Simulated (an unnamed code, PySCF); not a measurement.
# How long does B97-2 take for C6H11B?

C6H11B (SMILES BC12CCC(C1)C2) has 18 atoms, and is taken here as neutral and with spin multiplicity 1. A TDDFT calculation at the B97-2/def2-SVPD level (228 basis functions) needed 61 s in PySCF, on 1 thread of an Intel Xeon Platinum 8259CL (Cascade Lake).

Neighbour distances: C–C 1.53 to 1.57 Å, B–C 1.55 Å, C–H 1.09 Å, B–H 1.17 Å. Single points, run with the unnamed code. Each one ran with 4 threads of an Arm Neoverse V1.

| Method | Basis | Energy (hartree) | Notes |
| --- | --- | --- | --- |
| r²SCAN-D4 | def2-SVP (153 functions) | −259.68835 | no search from other starts |
| HF | STO-3G (46 functions) | −255.20373 |  |

Neighbour distances: C–C 1.53 to 1.57 Å, B–C 1.55 Å, C–H 1.09 Å, B–H 1.17 Å. TDDFT calculation with polarisability, run with PySCF 2.14.0 (with in-house routines). Settings: def2-SVPD (228 functions); density fitting; continuum solvent, chloroform. B97-2 (3 singlets and 5 triplets) took 61 s on 1 thread of an Intel Xeon Platinum 8259CL (Cascade Lake). Result: lowest singlet excitation 5.16 eV, HOMO–LUMO gap 6.50 eV.

The r²SCAN-D4/def2-SVP run was launched with `dft run input.yaml --threads 4 --pin off --max-ram 7830MiB --events-out events.jsonl --progress --plain --runs-dir runs`.

Each time is the wall time of a single run on a host shared with other jobs, which makes it rough. Results belong to these settings; their convergence is not shown here.
